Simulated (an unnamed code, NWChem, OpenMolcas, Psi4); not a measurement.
Timings for C2H3ClNSi: PBE, CCSD(T) and more

C2H3ClNSi has 8 atoms, and is taken here with a charge of +1 and with spin multiplicity 1. A run at the CCSD(T)/def2-SVP level (93 basis functions) finished in 14 s in the unnamed code, on 1 thread of an Intel Xeon 6975P-C (Granite Rapids).

Neighbour distances: Si–Cl 2.05 Å, Si–C 1.84 to 1.86 Å, C–N 1.15 Å, C–H 1.09 Å. Single points, run with the unnamed code. Settings: def2-SVP (93 functions). Each one ran with 1 thread of an Intel Xeon 6975P-C (Granite Rapids).

Method   Energy (hartree)  Correlation energy (hartree)  HOMO–LUMO gap (eV)  Wall time  Notes
PBE      −881.30918        –                             2.18                3.6 s
revPBE   −881.63461        –                             2.21                3.6 s
r²SCAN   −881.67147        –                             2.62                6.9 s
HF       −879.72827        –                             10.69               1.8 s
B3LYP    −881.83775        –                             3.94                4.5 s
PBE0     −881.37204        –                             4.42                4.8 s
ωB97M-V  −881.71760        –                             8.65                34 s
B2PLYP   −881.40069        –                             –                   7.2 s      13 frozen orbitals
MP2      −880.36031        −0.63203                      –                   2.2 s      13 frozen orbitals
RPA@PBE  −880.69892        −1.01941                      –                   6.3 s      13 frozen orbitals
CCSD(T)  −880.42293        −0.69466                      –                   14 s       13 frozen orbitals

At the same numerical settings on the same kind of machine, ωB97M-V took about 9.5 times as long as PBE, B2PLYP about 2.0 times and MP2 about 0.62 times. A ratio under one can come from fewer iterations or a quieter host. No ratio to PBE is drawn for RPA@PBE or CCSD(T), because of different settings or searches for a lower state. MP2 gives 91 % of the correlation energy of CCSD(T).

The geometry is the same as above. Single points, run with Psi4 1.11. Settings: def2-SVP (93 functions).

Method      Energy (hartree)  Correlation energy (hartree)  HOMO–LUMO gap (eV)  Hardware                                        Notes
PBE         −881.30918        –                             2.18                1 thread, Intel Xeon 6975P-C (Granite Rapids)
r²SCAN      −881.67136        –                             2.62                1 thread, Intel Xeon 6975P-C (Granite Rapids)
HF          −879.72827        –                             10.69               1 thread, Intel Xeon 6975P-C (Granite Rapids)   also forces
M06-2X      −881.71473        –                             6.53                1 thread, Intel Xeon 6975P-C (Granite Rapids)   also forces
DSD-PBEP86  −880.89599        –                             –                   1 thread, Intel Xeon Platinum 8375C (Ice Lake)  13 frozen orbitals; density fitting for correlation
MP2         −880.36031        −0.63203                      –                   1 thread, Intel Xeon 6975P-C (Granite Rapids)   13 frozen orbitals
MP3         −880.38523        −0.65696                      –                   1 thread, Intel Xeon Platinum 8375C (Ice Lake)  13 frozen orbitals
CCSD        −880.39634        −0.66806                      –                   1 thread, AMD EPYC 9R45 (Zen 5)                 13 frozen orbitals

No ratio to PBE is drawn for the higher levels, since the runs differ in hardware or settings. MP2 gives 95 % of the correlation energy of CCSD.

The geometry is the same as above. Single points, run with OpenMolcas 26.06. Settings: def2-SVP (93 functions). Each run used 1 thread of an Intel Xeon Platinum 8259CL (Cascade Lake).

Method   Energy (hartree)  Correlation energy (hartree)  HOMO–LUMO gap (eV)  Notes
PBE      −881.30918        –                             2.18
r²SCAN   −881.67146        –                             2.63
HF       −879.72827        –                             10.69
PBE0     −881.37204        –                             4.42
B2PLYP   −881.40069        –                             –                   13 frozen orbitals
MP2      −880.36031        −0.63203                      –                   13 frozen orbitals
CCSD(T)  −880.42293        −0.69466                      –                   13 frozen orbitals

MP2 gives 91 % of the correlation energy of CCSD(T).

The geometry is the same as above. Single points, run with NWChem 7.3.0. Settings: def2-SVP (93 functions). Each one ran with 1 thread of an Intel Xeon Platinum 8488C (Sapphire Rapids).

Method   Energy (hartree)  Correlation energy (hartree)  HOMO–LUMO gap (eV)  Notes
PBE      −881.30918        –                             2.18
HF       −879.72827        –                             10.69
PBE0     −881.37204        –                             –
MP2      −880.36031        −0.63203                      –                   13 frozen orbitals
CCSD(T)  −880.42293        −0.69466                      –                   13 frozen orbitals

MP2 gives 91 % of the correlation energy of CCSD(T).

The CCSD(T) (unnamed code) run was launched with:
    dft run run.yaml --threads 1 --pin off --max-ram 3480MiB --events-out events.jsonl --progress --plain --runs-dir runs

Each time is the wall time of a single run on a shared host, where other jobs can slow it. The unnamed code was a development build of December 2026, and later builds may differ in speed. Unless noted, its times include a search for a lower state from other starts. Results belong to these settings; their convergence is not shown here.
